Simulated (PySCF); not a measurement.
# C5H10GeO at 2 levels of theory: results, times and hardware

C5H10GeO (SMILES [GeH3][O]C1CC12CC2) has 17 atoms, and is taken here as neutral and with spin multiplicity 1. An NMR calculation at the PBE0/pcSseg-1 level (193 basis functions) finished in 42 s in PySCF, on 1 thread of an Arm Neoverse V2. Every run below took under a minute.

Neighbour distances include: Ge–O 1.79 Å, C–O 1.38 Å, C–C 1.48 to 1.52 Å, Ge–H 1.53 to 1.54 Å. NMR calculations, computed with PySCF 2.14.0 (with in-house routines). Settings: pcSseg-1 (193 functions); density fitting. Each run used 1 thread of an Arm Neoverse V2.

| Method | Mean C shielding (ppm) | Mean H shielding (ppm) | HOMO–LUMO gap (eV) | Wall time | Notes |
| --- | --- | --- | --- | --- | --- |
| PBE | 157.1 | 28.76 | 5.29 | 39 s |  |
| PBE0 | 163.7 | 28.93 | 7.57 | 42 s | also field gradients and fields on a grid |

No ratio is drawn from the two times, since the runs differ in settings.

Times are wall-clock times, each measured once on a shared host, where other jobs can slow it. The results hold for the settings shown, and need not be converged.
